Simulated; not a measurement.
Timings for MgSi2H2Te: HF and r²SCAN

MgSi2H2Te (SMILES [MgH][Te][Si]#[SiH]) has 6 atoms, and is taken here as neutral and with spin multiplicity 1. A run at the r²SCAN-D4/def2-SVP level (90 basis functions) needed 3.9 s, on 1 thread of an Arm Neoverse V2. Every run below took under ten seconds.

Neighbour distances include: Si–Te 2.07 Å, Mg–Te 2.40 Å, Si–Si 1.62 Å, Si–H 1.03 Å. Single points, run with an electronic-structure code. Hardware for each run: 1 thread of an Arm Neoverse V2.

Method     Basis                    Energy (hartree)  Wall time  Notes
r²SCAN-D4  def2-SVP (90 functions)  −1047.62809       3.9 s      no search from other starts; core potential
HF         STO-3G (56 functions)    −7316.18000       0.64 s

No ratio is drawn from the two times, since the runs differ in settings.

The r²SCAN-D4/def2-SVP run was launched with:
    dft run input.yaml --threads 1 --pin off --max-ram 2610MiB --events-out events.jsonl --progress --plain --runs-dir runs

Each time is the wall time of a single run on a host shared with other jobs, which makes it rough. The program was a development build of December 2026, and later builds may differ in speed. Unless noted, its times include a search for a lower state from other starts. Results belong to these settings; their convergence is not shown here.
